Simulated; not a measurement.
# What PBEsol and HSE06 cost for B23SnO36

The system is a supercell of composition B23SnO36. A run at the HSE06 level (60 atoms, 1×1×1 shifted k mesh) needed 2.6 min, on 8 threads of an Arm Neoverse V2, building on an earlier run. Every run below took under five minutes.

Cell: 60 atoms, edges of 11.257, 11.257 and 9.429 Å, angles of 131.3°, 131.3° and 84°, 9.13 Å³ per atom. Single points with forces, computed with an electronic-structure code. Settings: spin-polarised; total moment held. Hardware for each run: 8 threads of an Arm Neoverse V2.

| Method | Basis | k mesh | Gap (eV) | Largest force (eV/Å) | Net moment (μB) | Wall time | Notes |
| --- | --- | --- | --- | --- | --- | --- | --- |
| PBEsol | PAW (an earlier set), 420 eV | 2×2×2 shifted | 0.50 | 0.080 | 1.00 | 34 s | started from an earlier run; also populations, field gradients and analysis of states |
| r²SCAN | PAW (an earlier set), 500 eV | 1×1×1 shifted | 1.10 | 0.330 | 1.00 | 21 s |  |
| HSE06 | PAW (an earlier set), 420 eV | 1×1×1 shifted | 1.84 | 0.456 | 1.00 | 2.6 min | started from an earlier run; also populations, field gradients and analysis of states |

No ratio to PBEsol is drawn for r²SCAN or HSE06, since the runs differ in settings.

The HSE06 run was launched with `dft run input.yaml --threads 8 --pin off --max-ram 19783MiB --backend cpu --events-out ev --progress --plain --runs-dir out`.

Each time is the wall time of a single run on a shared host, where other jobs can slow it. The program was a development build of December 2026, and later builds may differ in speed. With spin, its times can include a search for a lower state. Gaps lie between the cell's highest filled and lowest empty level on the k mesh. The 1×1×1 and 2×2×2 meshes are coarse, and a denser one would cost more. The results hold for the settings shown, and need not be converged.
